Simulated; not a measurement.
# What HF and r²SCAN cost for CH3BBrF

CH3BBrF (SMILES FCBBr) has 7 atoms, and is taken here as neutral and with spin multiplicity 1. A run at the r²SCAN-D4/def2-SVP level (89 basis functions) took 1.4 s, on 2 threads of an Intel Xeon Platinum 8259CL (Cascade Lake). Every run below took under ten seconds.

Neighbour distances include: B–Br 1.85 Å, C–F 1.38 Å, B–C 1.58 Å, C–H 1.10 Å. Single points, computed with an electronic-structure code. Each one ran with 2 threads of an Intel Xeon Platinum 8259CL (Cascade Lake).
- r²SCAN-D4 (def2-SVP, 89 functions; no search from other starts): 1.4 s; energy −2738.23871 hartree, HOMO–LUMO gap 4.86 eV
- HF (STO-3G, 36 functions): 0.22 s; energy −2706.25301 hartree

No cost ratio is given, since the runs differ in settings.

The r²SCAN-D4/def2-SVP run was launched with `dft run input.yaml --threads 2 --pin off --max-ram 4350MiB --events-out events.jsonl --progress --plain --runs-dir runs`.

Each time is the wall time of a single run on a shared host, where other jobs can slow it. The times of the program are those of a development build of December 2026. Unless noted, its times include a search for a lower state from other starts. The results hold for the settings shown, and need not be converged.
